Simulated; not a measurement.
How long does CCSD(T) take for SnSbH2F3?

SnSbH2F3 (SMILES [F][Sn]([F])([F])[SbH2]) has 7 atoms, and is taken here as neutral and with spin multiplicity 1. A run at the CCSD(T)/def2-SVP level (104 basis functions) needed 15 s, on 2 threads of an Intel Xeon Platinum 8488C (Sapphire Rapids).

Neighbour distances: Sn–Sb 2.85 Å, Sn–F 1.96 Å, Sb–H 1.74 Å. Single points, computed with an electronic-structure code. Settings: core potential. Each run used 2 threads of an Intel Xeon Platinum 8488C (Sapphire Rapids).

Method   Basis                       Energy (hartree)  Correlation energy (hartree)  HOMO–LUMO gap (eV)  Dipole (D)  Wall time  Notes
PBE0     def2-TZVPD (250 functions)  −755.26065        –                             5.66                6.56        8.1 s      also forces
MP2      def2-TZVPP (221 functions)  −753.75194        −1.42458                      –                   –           5.4 s      11 frozen orbitals
CCSD(T)  def2-SVP (104 functions)    −752.74781        −0.83331                      –                   –           15 s       11 frozen orbitals

No ratio to PBE0/def2-TZVPD is drawn for MP2/def2-TZVPP or CCSD(T)/def2-SVP, since the runs differ in settings.

The CCSD(T)/def2-SVP run was launched with:
    dft run input.yaml --threads 2 --pin off --max-ram 4350MiB --events-out events.jsonl --progress --plain --runs-dir runs

Times are wall-clock times, each measured once on a shared host, where other jobs can slow it. The program was a development build of December 2026, and later builds may differ in speed. Unless noted, its times include a search for a lower state from other starts. Results belong to these settings; their convergence is not shown here.
